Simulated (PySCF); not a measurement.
# Timings for Pb2F4: BLYP, TPSSh and more

Pb2F4 has 6 atoms, and is taken here as neutral and with spin multiplicity 1. A run at the TPSSh level (108 basis functions) needed 7.8 s in PySCF, on 2 threads of an Arm Neoverse V2, building on an earlier run. Every run below took under ten seconds.

Neighbour distances: Pb–Pb 3.61 Å, Pb–F 2.05 to 2.25 Å. Single points with forces, run with PySCF 2.14.0. Settings: Pb def2-SVP with ECP60, F def2-SVP (108 functions); density fitting; started from an earlier run. Hardware for each run: 2 threads of an Arm Neoverse V2.

| Method | Energy (hartree) | HOMO–LUMO gap (eV) | Dipole (D) | Wall time |
| --- | --- | --- | --- | --- |
| BLYP | −784.92235 | 4.38 | 5.52 | 5.4 s |
| BP86 | −785.28883 | 4.50 | 5.57 | 5.7 s |
| TPSSh | −784.85236 | 5.52 | 5.93 | 7.8 s |

No ratio to BLYP is drawn for TPSSh, because of a start from an earlier run.

The TPSSh run was launched with `OMP_NUM_THREADS=2 python run.py`.

Each time is the wall time of a single run on a shared host, where other jobs can slow it. Results belong to these settings; their convergence is not shown here.
